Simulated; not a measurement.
C6Al: results and run times by method

C6Al has 7 atoms, and is taken here with a charge of −1 and with spin multiplicity 1. A run at the CCSD(T)/def2-TZVPPD level (270 basis functions) finished in 12 min, on 4 threads of an Arm Neoverse V2, building on an earlier run.

Neighbour distances: Al–C 1.90 Å, C–C 1.25 to 1.34 Å. Single points, run with an electronic-structure code. Settings: no search from other starts. Hardware for each run: 4 threads of an Arm Neoverse V2.

Method     Basis                        Energy (hartree)  Correlation energy (hartree)  HOMO–LUMO gap (eV)  Wall time  Notes
LDA        def2-TZVPD (265 functions)   −467.86089        –                             2.15                1.8 s      started from an earlier run
BLYP-D4    def2-TZVPD (265 functions)   −470.97597        –                             2.09                3.3 s      started from an earlier run
r²SCAN-D4  def2-TZVPD (265 functions)   −470.83623        –                             2.32                5.5 s      started from an earlier run
HF         STO-3G (39 functions)        −462.99744        –                             10.17               0.15 s
BHLYP-D4   def2-TZVPD (265 functions)   −470.85535        –                             4.76                7.0 s      started from an earlier run
PBE0-D4    def2-TZVPD (265 functions)   −470.59762        –                             3.43                6.0 s      started from an earlier run
MP2        def2-TZVPD (265 functions)   −469.97827        −0.95347                      –                   6.5 s      11 frozen orbitals; started from an earlier run
CCSD(T)    def2-TZVPPD (270 functions)  −470.04301        −1.01815                      –                   12 min     11 frozen orbitals; started from an earlier run

No ratio to LDA/def2-TZVPD is drawn for the higher levels, because of different settings or a start from an earlier run. The highest filled level lies above zero in at least one run, where the extra charge is then held only by the finite basis.

The CCSD(T)/def2-TZVPPD run was launched with:
    dft run in.yaml --threads 4 --pin off --events-out ev --progress --plain --max-ram 4787MiB

Times are wall-clock times, each measured once on a host shared with other jobs, which makes it rough. The times of the program are those of a development build of December 2026. The results hold for the settings shown, and need not be converged.
